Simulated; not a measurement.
# Si48C47As at 3 levels of theory: results, times and hardware

The system is a supercell of composition Si48C47As with a charge of −1 per cell. A run at the HSE06 level (96 atoms, 1×1×1 shifted k mesh) finished in 19 s, on one NVIDIA H100 GPU and 4 threads of an AMD EPYC 7R13 (Zen 3), building on an earlier run. Every run below took under a minute.

Cell: 96 atoms, edges of 10.718, 10.718 and 10.129 Å, angles of 90°, 90° and 120°, 10.50 Å³ per atom. Single points with forces, run with an electronic-structure code. Settings: no spin polarisation. Each one ran with one NVIDIA H100 GPU and 4 threads of an AMD EPYC 7R13 (Zen 3).

| Method | Basis | k mesh | Gap (eV) | Largest force (eV/Å) | Wall time | Notes |
| --- | --- | --- | --- | --- | --- | --- |
| PBE | PAW (an earlier set), 420 eV | 2×2×2 shifted | 0.32 | 0.226 | 6.4 s | started from an earlier run; also populations and analysis of states |
| r²SCAN | PAW (an earlier set), 500 eV | 1×1×1 shifted | 0.73 | 0.332 | 3.4 s |  |
| HSE06 | PAW (an earlier set), 420 eV | 1×1×1 shifted | 1.00 | 0.351 | 19 s | started from an earlier run; also populations and analysis of states |

No ratio to PBE is drawn for r²SCAN or HSE06, since the runs differ in settings.

Each time is the wall time of a single run on a shared host, where other jobs can slow it. Other jobs may have used the GPU too. The times of the program are those of a development build of December 2026. Gaps lie between the cell's highest filled and lowest empty level on the k mesh. The results hold for the settings shown, and need not be converged.
